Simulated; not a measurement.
# How long does CCSD(T) take for C5H4ClFN2?

C5H4ClFN2 (SMILES Cc1nc(F)ncc1Cl) has 13 atoms, and is taken here as neutral and with spin multiplicity 1. A run at the CCSD(T)/def2-SVP level (150 basis functions) needed 51 s, on 4 threads of an Arm Neoverse V1. Every run below took under a minute.

Neighbour distances include: C–Cl 1.74 Å, C–F 1.33 Å, C–N 1.33 to 1.35 Å, C–C 1.40 to 1.50 Å. Single points, run with an electronic-structure code. Hardware for each run: 4 threads of an Arm Neoverse V1.
- PBE0 (def2-SVPD, 222 functions; also forces): 7.8 s; energy −861.48838 hartree, HOMO–LUMO gap 6.01 eV, dipole 2.94 D
- MP2 (def2-TZVPP, 346 functions; 13 frozen orbitals): 13 s; energy −861.28161 hartree, correlation energy −1.61117 hartree
- CCSD(T) (def2-SVP, 150 functions; 13 frozen orbitals): 51 s; energy −860.42517 hartree, correlation energy −1.37616 hartree

No ratio to PBE0/def2-SVPD is drawn for MP2/def2-TZVPP or CCSD(T)/def2-SVP, since the runs differ in settings.

Another geometry was used too. Neighbour distances include: C–Cl 1.72 Å, C–F 1.32 Å, C–N 1.31 to 1.33 Å, C–C 1.39 to 1.49 Å. Single point, run with an electronic-structure code. Settings: def2-SVP (150 functions); no search from other starts. r²SCAN-D4 took 2.6 s on 4 threads of an Arm Neoverse V1. Result: energy −861.81130 hartree.

The CCSD(T)/def2-SVP run was launched with `dft run input.yaml --threads 4 --pin off --max-ram 7830MiB --events-out events.jsonl --progress --plain --runs-dir runs`.

Times are wall-clock times, each measured once on a host shared with other jobs, which makes it rough. The times of the program are those of a development build of December 2026. Unless noted, its times include a search for a lower state from other starts. Results belong to these settings; their convergence is not shown here.
